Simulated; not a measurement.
# BaSrSn2O6 at 2 levels of theory: results, times and hardware

The system is a periodic cell of composition BaSrSn2O6. A run at the HSE06+SOC level (40 atoms, 1×1×1 k mesh) needed 15 min, on 7 threads of an Arm Neoverse V2.

Cell: 40 atoms, edges of 8.175 Å, angles of 90°, 13.66 Å³ per atom. Single point with forces, populations and analysis of states, computed with an electronic-structure code. Settings: plane waves to 420 eV with PAW; a 1×1×1 k mesh; noncollinear spin. HSE06+SOC took 15 min on 7 threads of an Arm Neoverse V2. Result: gap 3.13 eV, largest force 0.131 eV/Å.

Starting cell: 40 atoms, edges of 8.173 Å, angles of 90°, 13.65 Å³ per atom. Relaxation of the atoms and part of the cell, computed with an electronic-structure code. Further output: populations. Settings: plane waves to 420 eV with PAW; a 1×1×1 shifted k mesh; no spin polarisation; symmetry off. PBEsol took 68 s on 7 threads of an Arm Neoverse V2. Result: relaxed volume 13.66 Å³/atom, gap 2.78 eV.

The HSE06+SOC run was launched with `dft run in.yaml --threads 7 --pin off --max-ram 13300MiB --runs-dir r --events-out ev --progress --plain`.

Each time is the wall time of a single run on a shared host, where other jobs can slow it. The times of the program are those of a development build of December 2026. With spin, its times can include a search for a lower state. Gaps are read on the k mesh, which can miss the band edges. The 1×1×1 mesh is coarse, and a denser one would cost more. Results belong to these settings; their convergence is not shown here.
